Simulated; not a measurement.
# C2H5BGa: results and run times by method

C2H5BGa has 9 atoms, and is taken here as neutral and with spin multiplicity 2. A run at the CCSD(T)/def2-SVP level (99 basis functions) took 22 s, on 2 threads of an Arm Neoverse V2. Every run below took under a minute.

Neighbour distances include: Ga–C 2.45 Å, Ga–B 2.30 Å, C–C 1.38 Å, B–C 1.54 Å. Single points, computed with an electronic-structure code. Settings: unrestricted. Each one ran with 2 threads of an Arm Neoverse V2.

| Method | Basis | Energy (hartree) | Correlation energy (hartree) | Dipole (D) | Wall time | Notes |
| --- | --- | --- | --- | --- | --- | --- |
| PBE0 | def2-TZVPD (210 functions) | −2028.52174 | – | 1.78 | 9.9 s | also forces |
| MP2 | def2-TZVPP (211 functions) | −2027.19967 | −0.63352 | – | 10 s | 12 frozen orbitals |
| CCSD(T) | def2-SVP (99 functions) | −2026.81207 | −0.60961 | – | 22 s | 12 frozen orbitals |

No ratio to PBE0/def2-TZVPD is drawn for MP2/def2-TZVPP or CCSD(T)/def2-SVP, since the runs differ in settings. ⟨S²⟩ of the unrestricted determinant reaches 0.91, against 0.75 for a pure spin state.

The CCSD(T)/def2-SVP run was launched with `dft run input.yaml --threads 2 --pin off --max-ram 4350MiB --events-out events.jsonl --progress --plain --runs-dir runs`.

Times are wall-clock times, each measured once on a shared host, where other jobs can slow it. The program was a development build of December 2026, and later builds may differ in speed. Unless noted, its times include a search for a lower state from other starts. The results hold for the settings shown, and need not be converged.
